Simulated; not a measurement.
# Timings for CH3F2OSi: r²SCAN, MP2 and more

CH3F2OSi (SMILES [CH2]O[SiH](F)F) has 8 atoms, and is taken here as neutral and with spin multiplicity 2. A run at the MP2/def2-TZVPP level (208 basis functions) finished in 6.0 s, on 2 threads of an Arm Neoverse V2.

Neighbour distances include: Si–F 1.61 Å, Si–O 1.64 Å, C–O 1.36 Å, Si–H 1.46 Å. Single points, run with an electronic-structure code. Settings: unrestricted. Hardware for each run: 2 threads of an Arm Neoverse V2.

| Method | Basis | Energy (hartree) | Correlation energy (hartree) | Dipole (D) | Wall time | Notes |
| --- | --- | --- | --- | --- | --- | --- |
| PBE0 | def2-TZVPD (227 functions) | −604.13531 | – | 1.22 | 11 s | also forces |
| MP2 | def2-TZVPP (208 functions) | −603.56899 | −0.98921 | – | 6.0 s | 9 frozen orbitals |
| CCSD(T) | def2-SVP (89 functions) | −602.86681 | −0.80185 | – | 21 s | 9 frozen orbitals |

No ratio to PBE0/def2-TZVPD is drawn for MP2/def2-TZVPP or CCSD(T)/def2-SVP, since the runs differ in settings.

Another geometry was used too. Neighbour distances include: Si–F 1.58 to 1.60 Å, Si–O 1.60 Å, C–O 1.34 Å, Si–H 1.44 Å. Single point, computed with an electronic-structure code. Settings: def2-SVP (89 functions); unrestricted; no search from other starts. r²SCAN-D4 took 2.5 s on 2 threads of an Arm Neoverse V2. Result: energy −603.89794 hartree.

The MP2/def2-TZVPP run was launched with `dft run input.yaml --threads 2 --pin off --max-ram 4350MiB --events-out events.jsonl --progress --plain --runs-dir runs`.

Times are wall-clock times, each measured once on a shared host, where other jobs can slow it. The times of the program are those of a development build of December 2026. Unless noted, its times include a search for a lower state from other starts. Results belong to these settings; their convergence is not shown here.
